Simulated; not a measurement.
# Timings for Y3InO6: PBEsol and HSE06

The system is a periodic cell of composition Y3InO6. A run at the HSE06 level (80 atoms, 1×1×1 shifted k mesh) took 25 s, on one NVIDIA GB200 GPU and 8 threads of an Arm Neoverse V2. Every run below took under a minute.

Cell: 80 atoms, space group P1, edges of 10.456 Å, angles of 90°, 14.29 Å³ per atom. Single point with forces, populations and analysis of states, run with an electronic-structure code. Settings: plane waves to 420 eV with PAW; a 1×1×1 shifted k mesh; no spin polarisation; symmetry off. HSE06 took 25 s on one NVIDIA GB200 GPU and 8 threads of an Arm Neoverse V2. Result: gap 5.11 eV, largest force 0.179 eV/Å.

Starting cell: 80 atoms, space group P1, edges of 10.448 Å, angles of 90°, 14.26 Å³ per atom. Relaxation of the atoms and part of the cell, computed with an electronic-structure code. Further output: populations. Settings: plane waves to 420 eV with PAW; a 1×1×1 shifted k mesh; no spin polarisation; symmetry off. PBEsol took 5.9 s on one NVIDIA GB200 GPU and 8 threads of an Arm Neoverse V2. Result: relaxed volume 14.29 Å³/atom, gap 3.51 eV.

The HSE06 run was launched with `dft run in.yaml --threads 8 --pin off --max-ram 118750MiB --runs-dir r --events-out ev --progress --plain --backend cuda --devices 0, --max-vram 170GiB`.

Times are wall-clock times, each measured once on a shared host, where other jobs can slow it. Other jobs may have used the GPU too. The times of the program are those of a development build of December 2026. Gaps are read on the k mesh, which can miss the band edges. The results hold for the settings shown, and need not be converged.
